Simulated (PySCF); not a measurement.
# TcNF4 at 4 levels of theory: results, times and hardware

TcNF4 (SMILES [N]#[Tc-]([F])([F])([F])[F]) has 6 atoms, and is taken here with a charge of −1 and with spin multiplicity 2. A run at the MP2/def2-SVP level (101 basis functions) needed 27 s in PySCF, on 1 thread of an Arm Neoverse V2. Every run below took under ten minutes.

Neighbour distances: Tc–F 1.87 Å, Tc–N 1.70 Å. Single points with forces, run with PySCF 2.14.0. Settings: unrestricted; core potential. Each run used 1 thread of an Arm Neoverse V2.
- TPSS (def2-TZVP, 195 functions): 7.8 min; energy −535.42214 hartree
- HF (def2-SVP, 101 functions): 12 s; energy −531.98103 hartree
- PBE0 (def2-SVP, 101 functions): 80 s; energy −534.32083 hartree
- MP2 (def2-SVP, 101 functions; 5 frozen orbitals): 27 s; energy −533.42311 hartree, correlation energy −1.44208 hartree

At the same numerical settings on the same kind of machine, MP2/def2-SVP took about 0.34 times as long as PBE0/def2-SVP. A ratio under one can come from fewer iterations or a quieter host.

The MP2/def2-SVP run was launched with `OMP_NUM_THREADS=1 python run.py`.

Times are wall-clock times, each measured once on a shared host, where other jobs can slow it. Results belong to these settings; their convergence is not shown here.
